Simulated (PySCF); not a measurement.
# Timings for C3H6O2Si: PBE, B3LYP and more

C3H6O2Si has 12 atoms, and is taken here as neutral and with spin multiplicity 1. An NMR calculation at the B3LYP/pcSseg-1 level (139 basis functions) took 10 s in PySCF, on 1 thread of an Arm Neoverse V2.

Neighbour distances include: Si–O 1.65 to 1.74 Å, Si–C 1.85 to 2.15 Å, C–O 1.38 Å, C–C 1.35 to 1.49 Å. NMR calculations, run with PySCF 2.14.0 (with in-house routines). Settings: pcSseg-1 (139 functions); density fitting. Each run used 1 thread of an Arm Neoverse V2.
- BLYP: 15 s; mean C shielding 76.9 ppm, mean H shielding 28.08 ppm, HOMO–LUMO gap 4.26 eV
- PBE: 14 s; mean C shielding 82.5 ppm, mean H shielding 27.89 ppm, HOMO–LUMO gap 4.28 eV
- B3LYP: 10 s; mean C shielding 79.7 ppm, mean H shielding 28.12 ppm, HOMO–LUMO gap 6.03 eV
- LC-ωPBE: 18 s; mean C shielding 87.3 ppm, mean H shielding 28.11 ppm, HOMO–LUMO gap 11.45 eV
- PBE0: 10 s; mean C shielding 85.5 ppm, mean H shielding 27.98 ppm, HOMO–LUMO gap 6.49 eV

On like hardware and at like settings, PBE0 took about 0.71 times as long as PBE. A ratio under one can come from fewer iterations or a quieter host.

Each time is the wall time of a single run on a shared host, where other jobs can slow it. The results hold for the settings shown, and need not be converged.
